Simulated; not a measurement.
What HF and r²SCAN cost for CHNaSiTe

CHNaSiTe has 5 atoms, and is taken here as neutral and with spin multiplicity 1. A run at the r²SCAN-D4/def2-SVP level (78 basis functions) finished in 3.0 s, on 1 thread of an Arm Neoverse V1. Every run below took under ten seconds.

Neighbour distances include: Si–Te 2.55 Å, Na–Te 3.06 Å, C–Te 2.23 Å, Si–C 1.78 Å. Single points, computed with an electronic-structure code. Hardware for each run: 1 thread of an Arm Neoverse V1.

Method     Basis                    Energy (hartree)  Wall time  Notes
r²SCAN-D4  def2-SVP (78 functions)  −758.25778        3.0 s      no search from other starts; core potential
HF         STO-3G (51 functions)    −7030.39297       0.68 s

No ratio is drawn from the two times, since the runs differ in settings.

The r²SCAN-D4/def2-SVP run was launched with:
    dft run input.yaml --threads 1 --pin off --max-ram 2610MiB --events-out events.jsonl --progress --plain --runs-dir runs

Times are wall-clock times, each measured once on a shared host, where other jobs can slow it. The program was a development build of December 2026, and later builds may differ in speed. Unless noted, its times include a search for a lower state from other starts. The results hold for the settings shown, and need not be converged.
